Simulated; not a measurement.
# The cost of calculations on GaAlSiH4O

GaAlSiH4O has 8 atoms, and is taken here as neutral and with spin multiplicity 3, which need not be its ground state. A run at the PBE0/def2-TZVPD level (216 basis functions) finished in 32 s, on 2 threads of an Intel Xeon 6975P-C (Granite Rapids).

Neighbour distances include: Ga–O 1.87 Å, Al–Si 2.39 Å, Si–O 1.83 Å, Al–O 1.91 Å. Single point, computed with an electronic-structure code. Settings: def2-TZVPD (216 functions); unrestricted. PBE0 took 32 s on 2 threads of an Intel Xeon 6975P-C (Granite Rapids). Result: energy −2533.81716 hartree.

Another geometry was used too. Neighbour distances include: Ga–O 1.84 Å, Al–Si 2.43 Å, Si–O 2.09 Å, Al–O 1.76 Å. Single point, run with an electronic-structure code. Settings: def2-SVP (102 functions); unrestricted; no search from other starts. r²SCAN-D4 took 2.2 s on 2 threads of an Intel Xeon 6975P-C (Granite Rapids). Result: energy −2533.75752 hartree.

The PBE0/def2-TZVPD run was launched with `dft run input.yaml --threads 2 --pin off --max-ram 4350MiB --events-out events.jsonl --progress --plain --runs-dir runs`.

Each time is the wall time of a single run on a shared host, where other jobs can slow it. The times of the program are those of a development build of December 2026. Unless noted, its times include a search for a lower state from other starts. Results belong to these settings; their convergence is not shown here.
